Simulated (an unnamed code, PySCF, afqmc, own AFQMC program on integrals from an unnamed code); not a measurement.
# What PBE cost for CH2O

CH2O has 4 atoms, and is taken here with a charge of +1 and with spin multiplicity 4, which need not be its ground state.

Neighbour distances: C–O 1.30 Å, C–H 1.09 Å. Single points, run with the unnamed code. Settings: unrestricted.

| Method | Basis | Energy (hartree) | Correlation energy (hartree) | Wall time | Hardware | Notes |
| --- | --- | --- | --- | --- | --- | --- |
| PBE | cc-pVDZ (38 functions) | −113.77580 | – | 0.57 s | 1 thread, Arm Neoverse V1 |  |
| r²SCAN | cc-pVDZ (38 functions) | −113.85648 | – | 0.97 s | 1 thread, AMD EPYC 7R13 (Zen 3) |  |
| HF | cc-pVDZ (38 functions) | −113.37188 | – | 0.15 s | 1 thread, Arm Neoverse V1 |  |
| B3LYP | cc-pVDZ (38 functions) | −113.90793 | – | 0.66 s | 1 thread, Arm Neoverse V1 |  |
| CAM-B3LYP | cc-pVDZ (38 functions) | −113.85722 | – | 0.81 s | 1 thread, Arm Neoverse V1 |  |
| r²SCANh | cc-pVDZ (38 functions) | −113.85144 | – | 1.4 s | 1 thread, Arm Neoverse V1 |  |
| B2PLYP | cc-pVDZ (38 functions) | −113.80049 | – | 0.78 s | 1 thread, Arm Neoverse V1 | 2 frozen orbitals |
| RPA@PBE | cc-pVDZ (38 functions) | −113.75473 | −0.41173 | 0.72 s | 1 thread, Arm Neoverse V1 | 2 frozen orbitals |
| CCSD(T) | cc-pVDZ (38 functions) | −113.62462 | −0.25274 | 2.7 s | 1 thread, Arm Neoverse V1 | 2 frozen orbitals; also forces |
| CCSD(T) | def2-TZVPP (90 functions) | −113.72743 | −0.31701 | 11 s | 1 × NVIDIA H100 + 2 threads, AMD EPYC 7R13 (Zen 3) | 2 frozen orbitals |
| CCSD(T) | def2-QZVPP (174 functions) | −113.75395 | −0.33840 | 12 s | 4 threads, Arm Neoverse V2 | 2 frozen orbitals |
| CCSDT(Q) | cc-pVDZ (38 functions) | −113.62576 | −0.25389 | 14 s | 1 thread, Arm Neoverse V1 | 2 frozen orbitals |

No ratio to PBE/cc-pVDZ is drawn for the higher levels, because of different hardware or settings or searches for a lower state. CCSDT(Q)/cc-pVDZ lies 1.14 millihartree below CCSD(T)/cc-pVDZ.

The geometry is the same as above. Single point, run with afqmc (an in-house AFQMC program). Settings: cc-pVTZ (88 functions); unrestricted; 11 correlated electrons; integrals made beforehand. AFQMC/CISD (phaseless, with the CISD trial state; statistical error 0.19 millihartree) result: energy −113.72598 hartree.

Another geometry was used too. Neighbour distances: C–O 1.30 Å, C–H 1.11 Å. Single points, run with PySCF 2.14.0 (with in-house routines). Settings: unrestricted. Each run used 1 thread of an Arm Neoverse V2.

| Method | Basis | Energy (hartree) | Correlation energy (hartree) | Notes |
| --- | --- | --- | --- | --- |
| HF | jun-cc-pV(T+d)Z (106 functions) | −113.40914 | – | density fitting |
| CAM-B3LYP-D3(BJ) | ma-def2-TZVP (82 functions) | −113.90244 | – | density fitting |
| MP2 | jun-cc-pV(T+d)Z (106 functions) | −113.68663 | −0.27746 | 2 frozen orbitals |
| CCSD(T) | jun-cc-pV(T+d)Z (106 functions) | −113.73212 | −0.32295 | 2 frozen orbitals |

No ratio to HF/jun-cc-pV(T+d)Z is drawn for CAM-B3LYP-D3(BJ)/ma-def2-TZVP, MP2/jun-cc-pV(T+d)Z or CCSD(T)/jun-cc-pV(T+d)Z, since the runs differ in settings. MP2/jun-cc-pV(T+d)Z gives 86 % of the correlation energy of CCSD(T)/jun-cc-pV(T+d)Z. The T1 diagnostic reaches 0.050, so coupled cluster is less dependable here than usual.

The AFQMC/CISD/cc-pVTZ run was launched with `afqmc ham --method phaseless --trial cisd --walkers 600 --populations 10 --least-time 60 --time-step 0.005 --steps-per-block 50 --equilibration-blocks 28 --max-blocks 4000 --target-error 0.0002 --factor-cut 1e-05 --start spin_pure --seed 7190 --release-times 0.24,0.51,0.99,1.62,2.4 --release-step 0.03 --release-every 3 --taylor-order 6`.

Each time is the wall time of a single run on a shared host, where other jobs can slow it. Other jobs may have used the GPU too. The times of the unnamed code are those of a development build of December 2026. Unless noted, its times include a search for a lower state from other starts. Results belong to these settings; their convergence is not shown here.
